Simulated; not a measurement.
# Timings for CaHf7O15: PBE, HSE06 and more

The system is a supercell of composition CaHf7O15. A run at the HSE06 level (23 atoms, 1×1×1 shifted k mesh) took 11 s, on 8 threads of an Intel Xeon 6975P-C (Granite Rapids), building on an earlier run. Every run below took under a minute.

Cell: 23 atoms, edges of 7.471, 6.784 and 7.336 Å, angles of 63.8°, 65.7° and 61.7°, 12.35 Å³ per atom. Single points with forces, run with an electronic-structure code. Settings: a 1×1×1 shifted k mesh; no spin polarisation. Each run used 8 threads of an Intel Xeon 6975P-C (Granite Rapids).

| Method | Basis | Gap (eV) | Largest force (eV/Å) | Wall time | Notes |
| --- | --- | --- | --- | --- | --- |
| PBE | PAW (an earlier set), 550 eV | 3.42 | 0.022 | 2.0 s |  |
| r²SCAN | PAW (an earlier set), 500 eV | 3.77 | 0.233 | 2.4 s |  |
| HSE06 | PAW (an earlier set), 420 eV | 4.89 | 0.299 | 11 s | started from an earlier run; also populations and analysis of states |

No ratio to PBE is drawn for r²SCAN or HSE06, since the runs differ in settings.

The HSE06 run was launched with `dft run input.yaml --threads 8 --pin off --max-ram 18841MiB --backend cpu --events-out ev --progress --plain --runs-dir out`.

Times are wall-clock times, each measured once on a shared host, where other jobs can slow it. The program was a development build of December 2026, and later builds may differ in speed. Gaps lie between the cell's highest filled and lowest empty level on the k mesh. The 1×1×1 mesh is coarse, and a denser one would cost more. The results hold for the settings shown, and need not be converged.
